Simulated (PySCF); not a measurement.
C3HF7: results and run times by method

C3HF7 (SMILES FC(C(F)(F)F)C(F)(F)F) has 11 atoms, and is taken here as neutral and with spin multiplicity 1. An NMR calculation at the PBE0/pcSseg-1 level (175 basis functions) finished in 26 s in PySCF, on 1 thread of an Arm Neoverse V1. Every run below took under a minute.

Neighbour distances: C–F 1.33 to 1.36 Å, C–C 1.54 Å, C–H 1.10 Å. NMR calculations with field gradients, run with PySCF 2.14.0 (with in-house routines). Settings: pcSseg-1 (175 functions); density fitting. Each run used 1 thread of an Arm Neoverse V1.

Method  Mean C shielding (ppm)  Mean H shielding (ppm)  HOMO–LUMO gap (eV)  Wall time  Notes
LDA     58.5                    26.06                   8.52                21 s
PBE0    70.8                    26.69                   11.77               26 s       also fields on a grid

No cost ratio is given, since the runs differ in settings.

Each time is the wall time of a single run on a host shared with other jobs, which makes it rough. Results belong to these settings; their convergence is not shown here.
